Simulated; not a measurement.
# InSiAsH5 at 2 levels of theory: results, times and hardware

InSiAsH5 has 8 atoms, and is taken here as neutral and with spin multiplicity 2. A run at the r²SCAN-D4/def2-SVP level (101 basis functions) took 5.4 s, on 2 threads of an Arm Neoverse V2.

Neighbour distances: In–As 2.94 Å, Si–As 2.33 Å, As–H 1.50 to 1.53 Å, Si–H 1.47 to 1.49 Å. No bond of normal length joins InSiAsH4 and H, which come within 2.21 Å. Single points, run with an electronic-structure code. Settings: unrestricted. Each run used 2 threads of an Arm Neoverse V2.
- r²SCAN-D4 (def2-SVP, 101 functions; no search from other starts; core potential): 5.4 s; energy −2718.09545 hartree
- HF (STO-3G, 59 functions): 4.5 s; energy −8180.50520 hartree

No cost ratio is given, since the runs differ in settings.

The r²SCAN-D4/def2-SVP run was launched with `dft run input.yaml --threads 2 --pin off --max-ram 4350MiB --events-out events.jsonl --progress --plain --runs-dir runs`.

Each time is the wall time of a single run on a host shared with other jobs, which makes it rough. The times of the program are those of a development build of December 2026. Unless noted, its times include a search for a lower state from other starts. The results hold for the settings shown, and need not be converged.
